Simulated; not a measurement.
# CH4GaLi: results and run times by method

CH4GaLi has 7 atoms, and is taken here as neutral and with spin multiplicity 1. A run at the r²SCAN-D4/def2-SVP level (75 basis functions) took 2.0 s, on 1 thread of an Arm Neoverse V1. Every run below took under ten seconds.

Neighbour distances include: Ga–C 2.13 Å, Li–Ga 3.02 Å, Li–C 2.23 Å, C–H 1.10 to 1.11 Å. Single points, run with an electronic-structure code. Hardware for each run: 1 thread of an Arm Neoverse V1.

| Method | Basis | Energy (hartree) | Wall time | Notes |
| --- | --- | --- | --- | --- |
| r²SCAN-D4 | def2-SVP (75 functions) | −1972.48348 | 2.0 s | no search from other starts |
| HF | STO-3G (32 functions) | −1947.83203 | 0.44 s |  |

No cost ratio is given, since the runs differ in settings.

The r²SCAN-D4/def2-SVP run was launched with `dft run input.yaml --threads 1 --pin off --max-ram 2610MiB --events-out events.jsonl --progress --plain --runs-dir runs`.

Times are wall-clock times, each measured once on a host shared with other jobs, which makes it rough. The program was a development build of December 2026, and later builds may differ in speed. Unless noted, its times include a search for a lower state from other starts. The results hold for the settings shown, and need not be converged.
